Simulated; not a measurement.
# SnNH3S at 11 levels of theory: results, times and hardware

SnNH3S (SMILES [NH2][Sn][SH]) has 6 atoms, and is taken here as neutral and with spin multiplicity 3, which need not be its ground state. A run at the CCSD(T)/def2-SVP level (73 basis functions) took 32 s, on 1 thread of an Intel Xeon Platinum 8488C (Sapphire Rapids). Every run below took under five minutes.

Neighbour distances: Sn–S 2.44 Å, Sn–N 2.01 Å, S–H 1.34 Å, N–H 1.01 Å. Single points, computed with an electronic-structure code. Settings: def2-SVP (73 functions); unrestricted; core potential. Hardware for each run: 1 thread of an Intel Xeon Platinum 8488C (Sapphire Rapids).

| Method | Energy (hartree) | Correlation energy (hartree) | Wall time | Notes |
| --- | --- | --- | --- | --- |
| PBE | −668.56825 | – | 12 s |  |
| revPBE | −668.76874 | – | 12 s |  |
| r²SCAN | −668.83406 | – | 22 s |  |
| HF | −666.85805 | – | 4.5 s |  |
| HSE06 | −668.60036 | – | 20 s |  |
| PBE0 | −668.61169 | – | 17 s |  |
| ωB97M-V | −668.71015 | – | 82 s |  |
| PBE-QIDH | −668.21030 | – | 17 s | 10 frozen orbitals |
| MP2 | −667.23686 | −0.37881 | 5.1 s | 10 frozen orbitals |
| RPA@PBE | −667.47125 | −0.67194 | 18 s | 10 frozen orbitals |
| CCSD(T) | −667.28432 | −0.42627 | 32 s | 10 frozen orbitals |

No ratio to PBE is drawn for the higher levels, because of different settings or searches for a lower state. MP2 gives 89 % of the correlation energy of CCSD(T).

The CCSD(T) run was launched with `dft run input.yaml --threads 1 --pin off --max-ram 2610MiB --events-out events.jsonl --progress --plain --runs-dir runs`.

Times are wall-clock times, each measured once on a shared host, where other jobs can slow it. The program was a development build of December 2026, and later builds may differ in speed. Unless noted, its times include a search for a lower state from other starts. Results belong to these settings; their convergence is not shown here.
